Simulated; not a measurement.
Timings for W3Te5: PBE, PBE0 and more

W3Te5 has 8 atoms, and is taken here with a charge of −1 and with spin multiplicity 2. A run at the PBE0-D4/def2-SVP level (226 basis functions) finished in 98 s, on 4 threads of an Arm Neoverse V1. Every run below took under five minutes.

Neighbour distances: W–W 2.32 to 2.76 Å, W–Te 2.52 to 2.77 Å. Single points, run with an electronic-structure code. Settings: def2-SVP (226 functions); unrestricted; no search from other starts; core potential. Each run used 4 threads of an Arm Neoverse V1.

Method     Energy (hartree)  Wall time  Notes
PBE-D4     −1541.93514       66 s       started from an earlier run
r²SCAN-D4  −1542.42516       2.9 min    started from an earlier run
PBE0-D4    −1541.82239       98 s

No ratio to PBE-D4 is drawn for r²SCAN-D4 or PBE0-D4, because of different settings or a start from an earlier run.

The PBE0-D4 run was launched with:
    dft run in.yaml --threads 4 --pin off --events-out ev --progress --plain --max-ram 6963MiB

Each time is the wall time of a single run on a host shared with other jobs, which makes it rough. The program was a development build of December 2026, and later builds may differ in speed. Results belong to these settings; their convergence is not shown here.
